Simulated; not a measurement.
C18H8N6S6: results and run times by method

C18H8N6S6 has 38 atoms, and is taken here with a charge of +1 and with spin multiplicity 2. A run at the PBE0-D4/def2-TZVP level (1014 basis functions) needed 14 s, on one NVIDIA H100 GPU and 2 threads of an AMD EPYC 7R13 (Zen 3). Every run below took under a minute.

Neighbour distances: C–S 1.72 to 1.76 Å, C–N 1.30 to 1.36 Å, C–C 1.38 to 1.44 Å, C–H 1.09 Å. Single points, run with an electronic-structure code. Settings: def2-TZVP (1014 functions); unrestricted; no search from other starts; density fitting. Each one ran with one NVIDIA H100 GPU and 2 threads of an AMD EPYC 7R13 (Zen 3).

Method   Energy (hartree)  Wall time  Notes
PBE-D4   −3406.48428       13 s       started from an earlier run
PBE0-D4  −3406.65131       14 s

No ratio is drawn from the two times, since the runs differ in settings.

The PBE0-D4 run was launched with:
    dft run in.yaml --threads 2 --pin off --events-out ev --progress --plain --max-ram 32768MiB --backend cuda --devices 0, --max-vram 18GiB

Each time is the wall time of a single run on a host shared with other jobs, which makes it rough. Other jobs may have used the GPU too. The program was a development build of December 2026, and later builds may differ in speed. The results hold for the settings shown, and need not be converged.
